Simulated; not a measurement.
Li6ZrN at 2 levels of theory: results, times and hardware

The system is a crystal of composition Li6ZrN. A run at the r²SCAN level (8 atoms, 14×14×14 k mesh) took 1.7 min, on 1 thread of an Intel Xeon Platinum 8259CL (Cascade Lake). Every run below took under five minutes.

Cell: 8 atoms, space group I4/mmm, edges of 14.168 Å, angles of 167.2°, 167.2° and 18.1°, 17.45 Å³ per atom. Single points with forces and stress, computed with an electronic-structure code. Settings: a 14×14×14 k mesh; no spin polarisation. Hardware for each run: 1 thread of an Intel Xeon Platinum 8259CL (Cascade Lake).

Method  Basis        Gap (eV)  Pressure (GPa)  Largest force (eV/Å)  Wall time  Notes
PBE     PAW, 420 eV  none      0.0             0.001                 2.8 min    also DOS, populations and fields on a grid
r²SCAN  PAW, 500 eV  none      0.2             0.022                 1.7 min

No cost ratio is given, since the runs differ in settings.

The r²SCAN run was launched with:
    dft run input.yaml --threads 1 --pin off --max-ram 2560MiB --backend cpu --events-out ev --progress --plain --runs-dir out

Each time is the wall time of a single run on a host shared with other jobs, which makes it rough. The program was a development build of December 2026, and later builds may differ in speed. Results belong to these settings; their convergence is not shown here.
